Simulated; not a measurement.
# What PBE and CCSD(T) cost for CH3AlS2

CH3AlS2 has 7 atoms, and is taken here as neutral and with spin multiplicity 1. A run at the CCSD(T)/def2-TZVPP level (199 basis functions) needed 40 s, on 2 threads of an AMD EPYC 7B13 (Zen 3). Every run below took under a minute.

Neighbour distances include: Al–S 2.01 Å, C–S 1.66 Å, Al–C 1.86 Å, S–H 1.37 Å. Single points, computed with an electronic-structure code. Settings: def2-TZVPP (199 functions). Hardware for each run: 2 threads of an AMD EPYC 7B13 (Zen 3).
- PBE-D4: 2.2 s; energy −1078.20354 hartree
- r²SCAN-D4: 4.1 s; energy −1078.62246 hartree
- B3LYP-D4: 2.8 s; energy −1078.79275 hartree
- PBE0-D4: 3.2 s; energy −1078.28942 hartree, HOMO–LUMO gap 5.04 eV
- ωB97M-V: 8.0 s; energy −1078.64188 hartree
- CCSD(T) (16 frozen orbitals): 40 s; energy −1077.24754 hartree, correlation energy −0.66421 hartree

At the same numerical settings on the same kind of machine, r²SCAN-D4 took about 1.9 times as long as PBE-D4, ωB97M-V about 3.7 times and CCSD(T) about 18 times.

The CCSD(T) run was launched with `dft run in.yaml --threads 2 --pin off --events-out ev --progress --plain --max-ram 4352MiB`.

Times are wall-clock times, each measured once on a host shared with other jobs, which makes it rough. The program was a development build of December 2026, and later builds may differ in speed. Unless noted, its times include a search for a lower state from other starts. The results hold for the settings shown, and need not be converged.
